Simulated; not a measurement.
# Timings for C2H6ClGaS: HF and r²SCAN

C2H6ClGaS (SMILES S[CH2][GaH-]1[CH2][Cl+]1) has 11 atoms, and is taken here as neutral and with spin multiplicity 1. A run at the r²SCAN-D4/def2-SVP level (126 basis functions) needed 3.6 s, on 2 threads of an Arm Neoverse V2.

Neighbour distances include: Ga–Cl 2.35 Å, Ga–C 2.02 to 2.05 Å, C–Cl 1.84 Å, C–S 1.84 Å. Single points, computed with an electronic-structure code. Each one ran with 2 threads of an Arm Neoverse V2.

| Method | Basis | Energy (hartree) | HOMO–LUMO gap (eV) | Wall time | Notes |
| --- | --- | --- | --- | --- | --- |
| r²SCAN-D4 | def2-SVP (126 functions) | −2862.35515 | 4.37 | 3.6 s | no search from other starts |
| HF | STO-3G (52 functions) | −2826.91471 | – | 0.38 s |  |

No cost ratio is given, since the runs differ in settings.

The r²SCAN-D4/def2-SVP run was launched with `dft run input.yaml --threads 2 --pin off --max-ram 5220MiB --events-out events.jsonl --progress --plain --runs-dir runs`.

Times are wall-clock times, each measured once on a host shared with other jobs, which makes it rough. The times of the program are those of a development build of December 2026. Unless noted, its times include a search for a lower state from other starts. The results hold for the settings shown, and need not be converged.
